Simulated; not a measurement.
# Timings for AlSiNH5ClF: r²SCAN and PBE0

AlSiNH5ClF (SMILES [F][Al]([Cl])[NH2+][SiH3]) has 10 atoms, and is taken here with a charge of +1 and with spin multiplicity 3, which need not be its ground state. A run at the PBE0/def2-TZVPD level (254 basis functions) needed 93 s, on 2 threads of an Intel Xeon 6975P-C (Granite Rapids). Every run below took under five minutes.

Neighbour distances include: Al–Cl 2.04 Å, Al–F 1.64 Å, Si–N 1.90 Å, Al–N 1.92 Å. Single point, run with an electronic-structure code. Settings: def2-TZVPD (254 functions); unrestricted. PBE0 took 93 s on 2 threads of an Intel Xeon 6975P-C (Granite Rapids). Result: energy −1148.96435 hartree.

Another geometry was used too. Neighbour distances include: Al–Cl 1.99 Å, Al–F 1.63 Å, Si–N 1.92 Å, Al–N 1.94 Å. Single point, run with an electronic-structure code. Settings: def2-SVP (107 functions); unrestricted; no search from other starts. r²SCAN-D4 took 2.8 s on 2 threads of an Intel Xeon 6975P-C (Granite Rapids). Result: energy −1148.82013 hartree.

The PBE0/def2-TZVPD run was launched with `dft run input.yaml --threads 2 --pin off --max-ram 4350MiB --events-out events.jsonl --progress --plain --runs-dir runs`.

Each time is the wall time of a single run on a shared host, where other jobs can slow it. The times of the program are those of a development build of December 2026. Unless noted, its times include a search for a lower state from other starts. The results hold for the settings shown, and need not be converged.
